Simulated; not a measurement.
# How long does HSE06 take for W18S35Br?

The system is a supercell of composition W18S35Br with a charge of +1 per cell. A run at the HSE06 level (54 atoms, 1×1×1 shifted k mesh) finished in 50 s, on 8 threads of an AMD EPYC 9R45 (Zen 5), building on an earlier run. Every run below took under a minute.

Cell: 54 atoms, edges of 9.381, 9.381 and 12.165 Å, angles of 90°, 90° and 120°, 17.17 Å³ per atom. Single points with forces, computed with an electronic-structure code. Settings: a 1×1×1 shifted k mesh; no spin polarisation. Each one ran with 8 threads of an AMD EPYC 9R45 (Zen 5).

| Method | Basis | Gap (eV) | Largest force (eV/Å) | Wall time | Notes |
| --- | --- | --- | --- | --- | --- |
| PBE | PAW (an earlier set), 550 eV | 1.60 | 0.019 | 5.4 s |  |
| r²SCAN | PAW (an earlier set), 500 eV | 1.72 | 0.312 | 6.6 s |  |
| HSE06 | PAW (an earlier set), 420 eV | – | 0.541 | 50 s | started from an earlier run; also populations and analysis of states |

No ratio to PBE is drawn for r²SCAN or HSE06, since the runs differ in settings. At one k point in this cell, the results of HSE06 may be off.

The HSE06 run was launched with `dft run input.yaml --threads 8 --pin off --max-ram 18841MiB --backend cpu --events-out ev --progress --plain --runs-dir out`.

Times are wall-clock times, each measured once on a shared host, where other jobs can slow it. The program was a development build of December 2026, and later builds may differ in speed. Gaps lie between the cell's highest filled and lowest empty level on the k mesh. The 1×1×1 mesh is coarse, and a denser one would cost more. The results hold for the settings shown, and need not be converged.
